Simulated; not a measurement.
# C6H6N2O: results and run times by method

C6H6N2O (SMILES C=Cc1cc(C=O)[nH]n1) has 15 atoms, and is taken here as neutral and with spin multiplicity 1. A run at the CCSD(T)/def2-SVP level (156 basis functions) took 2.1 min, on 2 threads of an Arm Neoverse V1. Every run below took under five minutes.

Neighbour distances include: C–O 1.21 Å, N–N 1.32 Å, C–N 1.35 to 1.36 Å, C–C 1.34 to 1.46 Å. Single points, computed with an electronic-structure code. Each one ran with 2 threads of an Arm Neoverse V1.
- MP2 (def2-TZVPP, 363 functions; 9 frozen orbitals): 29 s; energy −416.14221 hartree, correlation energy −1.57773 hartree
- CCSD(T) (def2-SVP, 156 functions; 9 frozen orbitals): 2.1 min; energy −415.47915 hartree, correlation energy −1.38504 hartree

No ratio is drawn from the two times, since the runs differ in settings.

Another geometry was used too. Neighbour distances include: C–O 1.20 Å, N–N 1.32 Å, C–N 1.34 to 1.36 Å, C–C 1.33 to 1.45 Å. Single point, run with an electronic-structure code. Settings: def2-SVP (156 functions); no search from other starts. r²SCAN-D4 took 4.5 s on 2 threads of an Arm Neoverse V1. Result: energy −416.39220 hartree, HOMO–LUMO gap 3.52 eV.

The CCSD(T)/def2-SVP run was launched with `dft run input.yaml --threads 2 --pin off --max-ram 5220MiB --events-out events.jsonl --progress --plain --runs-dir runs`.

Times are wall-clock times, each measured once on a host shared with other jobs, which makes it rough. The program was a development build of December 2026, and later builds may differ in speed. Unless noted, its times include a search for a lower state from other starts. The results hold for the settings shown, and need not be converged.
